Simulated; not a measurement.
The cost of calculations on Sn2S4

Sn2S4 has 6 atoms, and is taken here as neutral and with spin multiplicity 1. A run at the CCSD(T)/def2-SVP level (124 basis functions) needed 19 s, on 4 threads of an Arm Neoverse V1, building on an earlier run. Every run below took under a minute.

Neighbour distances: Sn–S 2.50 to 2.75 Å, S–S 2.10 to 2.18 Å. Single points, run with an electronic-structure code. Settings: no search from other starts; core potential; started from an earlier run. Each run used 4 threads of an Arm Neoverse V1.

Method     Basis                      Energy (hartree)  Correlation energy (hartree)  HOMO–LUMO gap (eV)  Dipole (D)  Wall time  Notes
PBE-D4     def2-TZVP (248 functions)  −2020.95842       –                             2.07                1.79        6.5 s      also forces
B97M-V     def2-TZVP (248 functions)  −2021.18971       –                             2.41                –           20 s
r²SCAN-D4  def2-TZVP (248 functions)  −2021.66460       –                             2.33                –           12 s
HF         def2-TZVP (248 functions)  −2017.01883       –                             8.74                –           10 s
PBE0-D4    def2-TZVP (248 functions)  −2021.07717       –                             3.73                –           14 s
CCSD(T)    def2-SVP (124 functions)   −2017.22358       −0.77501                      –                   –           19 s       28 frozen orbitals

No ratio to PBE-D4/def2-TZVP is drawn for the higher levels, since the runs differ in settings.

The CCSD(T)/def2-SVP run was launched with:
    dft run in.yaml --threads 4 --pin off --events-out ev --progress --plain --max-ram 4787MiB

Times are wall-clock times, each measured once on a shared host, where other jobs can slow it. The times of the program are those of a development build of December 2026. Results belong to these settings; their convergence is not shown here.
